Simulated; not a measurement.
# C5H4N2OSe: results and run times by method

C5H4N2OSe (SMILES COc1nc[se]c1C#N) has 13 atoms, and is taken here as neutral and with spin multiplicity 1. A run at the CCSD(T)/def2-SVP level (164 basis functions) finished in 68 s, on 4 threads of an Arm Neoverse V2.

Neighbour distances include: C–Se 1.87 to 1.88 Å, C–O 1.33 to 1.43 Å, C–N 1.17 to 1.36 Å, C–C 1.40 Å. Single points, run with an electronic-structure code. Each one ran with 4 threads of an Arm Neoverse V2.

| Method | Basis | Energy (hartree) | Correlation energy (hartree) | Wall time | Notes |
| --- | --- | --- | --- | --- | --- |
| MP2 | def2-TZVPP (352 functions) | −2777.04134 | −1.67662 | 12 s | 17 frozen orbitals |
| CCSD(T) | def2-SVP (164 functions) | −2776.09921 | −1.46595 | 68 s | 17 frozen orbitals |

No cost ratio is given, since the runs differ in settings.

Another geometry was used too. Neighbour distances include: C–Se 1.87 to 1.88 Å, C–O 1.33 to 1.42 Å, C–N 1.15 to 1.35 Å, C–C 1.39 Å. Single point, computed with an electronic-structure code. Settings: def2-SVP (164 functions); no search from other starts. r²SCAN-D4 took 2.1 s on 4 threads of an Arm Neoverse V2. Result: energy −2778.39379 hartree.

The CCSD(T)/def2-SVP run was launched with `dft run input.yaml --threads 4 --pin off --max-ram 7830MiB --events-out events.jsonl --progress --plain --runs-dir runs`.

Times are wall-clock times, each measured once on a host shared with other jobs, which makes it rough. The program was a development build of December 2026, and later builds may differ in speed. Unless noted, its times include a search for a lower state from other starts. Results belong to these settings; their convergence is not shown here.
